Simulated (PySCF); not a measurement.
# How long does B3LYP take for C6H13BO2?

C6H13BO2 (SMILES C=C(C)COB(C)OC) has 22 atoms, and is taken here as neutral and with spin multiplicity 1. An NMR calculation at the B3LYP/pcSseg-1 level (218 basis functions) needed 64 s in PySCF, on 1 thread of an Arm Neoverse N1. Every run below took under five minutes.

Neighbour distances include: C–O 1.40 Å, B–O 1.36 to 1.37 Å, C–C 1.34 to 1.50 Å, B–C 1.57 Å. NMR calculations, run with PySCF 2.14.0 (with in-house routines). Settings: pcSseg-1 (218 functions); density fitting. Each one ran with 1 thread of an Arm Neoverse N1.
- B3LYP: 64 s; mean C shielding 111.6 ppm, mean H shielding 28.64 ppm, HOMO–LUMO gap 7.16 eV
- PBE0 (continuum solvent, dimethylsulfoxide; also field gradients): 73 s; mean C shielding 117.3 ppm, mean H shielding 28.40 ppm, HOMO–LUMO gap 7.65 eV

No cost ratio is given, since the runs differ in settings.

Times are wall-clock times, each measured once on a shared host, where other jobs can slow it. Results belong to these settings; their convergence is not shown here.
